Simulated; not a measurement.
# The cost of calculations on GaSb2

GaSb2 has 3 atoms, and is taken here with a charge of −1 and with spin multiplicity 1. A run at the CCSD(T)/def2-TZVPPD level (166 basis functions) finished in 32 s, on 4 threads of an Intel Xeon at 2.6 GHz, building on an earlier run. Every run below took under a minute.

Neighbour distances: Sb–Sb 2.68 Å, Ga–Sb 2.82 Å. Single points, run with an electronic-structure code. Settings: no search from other starts; core potential; started from an earlier run. Each one ran with 4 threads of an Intel Xeon at 2.6 GHz.

| Method | Basis | Energy (hartree) | Correlation energy (hartree) | HOMO–LUMO gap (eV) | Wall time | Notes |
| --- | --- | --- | --- | --- | --- | --- |
| BLYP-D4 | def2-TZVPD (166 functions) | −2405.47220 | – | 0.52 | 1.5 s |  |
| PBE-D4 | def2-TZVPD (166 functions) | −2405.19584 | – | 0.57 | 1.2 s |  |
| r²SCAN-D4 | def2-TZVPD (166 functions) | −2405.65698 | – | 0.72 | 2.2 s |  |
| HF | def2-TZVPD (166 functions) | −2401.85724 | – | 5.99 | 1.9 s |  |
| BHLYP-D4 | def2-TZVPD (166 functions) | −2405.32500 | – | 3.25 | 2.2 s |  |
| LC-ωPBE | def2-TZVPD (166 functions) | −2405.24745 | – | 5.73 | 1.8 s |  |
| r²SCAN0-D4 | def2-TZVPD (166 functions) | −2405.56740 | – | 2.01 | 3.0 s |  |
| MP2 | def2-TZVPD (166 functions) | −2402.77164 | −0.91436 | – | 2.8 s | 17 frozen orbitals |
| RPA@PBE | def2-TZVPD (166 functions) | −2403.04424 | −1.24048 | – | 3.3 s | 17 frozen orbitals |
| CCSD(T) | def2-TZVPPD (166 functions) | −2402.77492 | −0.91764 | – | 32 s | 17 frozen orbitals |

No ratio to PBE-D4/def2-TZVPD is drawn for the higher levels, because of different settings or a start from an earlier run. The highest filled level lies above zero in at least one run, where the extra charge is then held only by the finite basis.

The CCSD(T)/def2-TZVPPD run was launched with `dft run in.yaml --threads 4 --pin off --events-out ev --progress --plain --max-ram 3916MiB`.

Each time is the wall time of a single run on a host shared with other jobs, which makes it rough. The times of the program are those of a development build of December 2026. Results belong to these settings; their convergence is not shown here.
